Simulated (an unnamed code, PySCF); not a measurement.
# What CCSD(T) cost for C5H8N2O

C5H8N2O (SMILES CCOc1ncc[nH]1) has 16 atoms, and is taken here as neutral and with spin multiplicity 1. A run at the CCSD(T)/def2-SVP level (152 basis functions) took 38 s in the unnamed code, on 4 threads of an Arm Neoverse V2.

Neighbour distances include: C–O 1.34 to 1.43 Å, C–N 1.30 to 1.38 Å, C–C 1.36 to 1.52 Å, N–H 1.01 Å. TDDFT calculations with polarisability, computed with PySCF 2.14.0 (with in-house routines). Settings: density fitting.

| Method | Basis | Lowest singlet excitation (eV) | HOMO–LUMO gap (eV) | Notes |
| --- | --- | --- | --- | --- |
| LDA | STO-3G (48 functions) | 6.07 | 5.40 | 3 singlets and 5 triplets; Tamm–Dancoff |
| PBE0 | def2-SVPD (227 functions) | 5.63 | 6.78 | 6 singlets and 2 triplets |

Another geometry was used too. Neighbour distances include: C–O 1.34 to 1.44 Å, C–N 1.31 to 1.39 Å, C–C 1.37 to 1.52 Å, N–H 1.01 Å. Single points, computed with the unnamed code. Each run used 4 threads of an Arm Neoverse V2.

| Method | Basis | Energy (hartree) | Correlation energy (hartree) | Wall time | Notes |
| --- | --- | --- | --- | --- | --- |
| MP2 | def2-TZVPP (360 functions) | −379.34583 | −1.45290 | 8.4 s | 8 frozen orbitals |
| CCSD(T) | def2-SVP (152 functions) | −378.74123 | −1.27569 | 38 s | 8 frozen orbitals |

No cost ratio is given, since the runs differ in settings.

Neighbour distances include: C–O 1.34 to 1.43 Å, C–N 1.30 to 1.38 Å, C–C 1.36 to 1.52 Å, N–H 1.01 Å. Single point, computed with the unnamed code. Settings: def2-SVP (152 functions); no search from other starts. r²SCAN-D4 took 1.7 s on 4 threads of an Arm Neoverse V2. Result: energy −379.57721 hartree.

The CCSD(T)/def2-SVP run was launched with `dft run input.yaml --threads 4 --pin off --max-ram 7830MiB --events-out events.jsonl --progress --plain --runs-dir runs`.

Times are wall-clock times, each measured once on a host shared with other jobs, which makes it rough. The unnamed code was a development build of December 2026, and later builds may differ in speed. Unless noted, its times include a search for a lower state from other starts. The results hold for the settings shown, and need not be converged.
